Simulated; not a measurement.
# What PBE and CCSD(T) cost for Tl2F3

Tl2F3 has 5 atoms, and is taken here with a charge of −1 and with spin multiplicity 1. A run at the CCSD(T)/def2-SVPD level (133 basis functions) needed 17 s, on 4 threads of an Intel Xeon Platinum 8375C (Ice Lake), building on an earlier run. Every run below took under a minute.

Neighbour distances: Tl–Tl 3.38 Å, Tl–F 2.41 Å. Single points, computed with an electronic-structure code. Settings: no search from other starts; core potential; started from an earlier run. Each run used 4 threads of an Intel Xeon Platinum 8375C (Ice Lake).

| Method | Basis | Energy (hartree) | Correlation energy (hartree) | HOMO–LUMO gap (eV) | Wall time | Notes |
| --- | --- | --- | --- | --- | --- | --- |
| BLYP-D4 | def2-TZVPD (232 functions) | −644.92495 | – | 4.02 | 2.3 s |  |
| PBE-D4 | def2-TZVPD (232 functions) | −644.75731 | – | 4.13 | 2.8 s | also forces |
| r²SCAN-D4 | def2-TZVPD (232 functions) | −644.99921 | – | 4.98 | 3.3 s |  |
| HF | def2-TZVPD (232 functions) | −641.67358 | – | 8.47 | 2.1 s |  |
| LC-ωPBE | def2-TZVPD (232 functions) | −644.83185 | – | 8.40 | 2.5 s |  |
| PBE0-D4 | def2-TZVPD (232 functions) | −644.65993 | – | 5.52 | 2.9 s |  |
| MP2 | def2-TZVPD (232 functions) | −643.22749 | −1.55389 | – | 4.1 s | 11 frozen orbitals |
| CCSD(T) | def2-SVPD (133 functions) | −642.16172 | −0.84134 | – | 17 s | 11 frozen orbitals |

No ratio to PBE-D4/def2-TZVPD is drawn for the higher levels, since the runs differ in settings.

The CCSD(T)/def2-SVPD run was launched with `dft run in.yaml --threads 4 --pin off --events-out ev --progress --plain --max-ram 4787MiB`.

Each time is the wall time of a single run on a shared host, where other jobs can slow it. The times of the program are those of a development build of December 2026. The results hold for the settings shown, and need not be converged.
